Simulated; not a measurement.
# The cost of calculations on Sn2Cl3

Sn2Cl3 has 5 atoms, and is taken here as neutral and with spin multiplicity 2. A run at the CCSD(T)/def2-SVP level (106 basis functions) finished in 23 s, on 4 threads of an AMD EPYC 7B13 (Zen 3), building on an earlier run. Every run below took under a minute.

Neighbour distances: Sn–Sn 3.23 Å, Sn–Cl 2.40 to 2.67 Å. Single points, computed with an electronic-structure code. Settings: unrestricted; no search from other starts; core potential; started from an earlier run. Hardware for each run: 4 threads of an AMD EPYC 7B13 (Zen 3).
- PBE-D4 (def2-TZVP, 211 functions; also forces): 3.7 s; energy −1808.88635 hartree, dipole 4.94 D
- r²SCAN-D4 (def2-TZVP, 211 functions): 7.5 s; energy −1809.50982 hartree
- HF (def2-TZVP, 211 functions): 7.5 s; energy −1805.42611 hartree
- PBE0-D4 (def2-TZVP, 211 functions): 9.0 s; energy −1808.99963 hartree
- r²SCAN0-D4 (def2-TZVP, 211 functions): 11 s; energy −1809.43669 hartree
- CCSD(T) (def2-SVP, 106 functions; 23 frozen orbitals): 23 s; energy −1805.56848 hartree, correlation energy −0.63114 hartree

No ratio to PBE-D4/def2-TZVP is drawn for the higher levels, since the runs differ in settings.

The CCSD(T)/def2-SVP run was launched with `dft run in.yaml --threads 4 --pin off --events-out ev --progress --plain --max-ram 4787MiB`.

Times are wall-clock times, each measured once on a shared host, where other jobs can slow it. The times of the program are those of a development build of December 2026. Results belong to these settings; their convergence is not shown here.
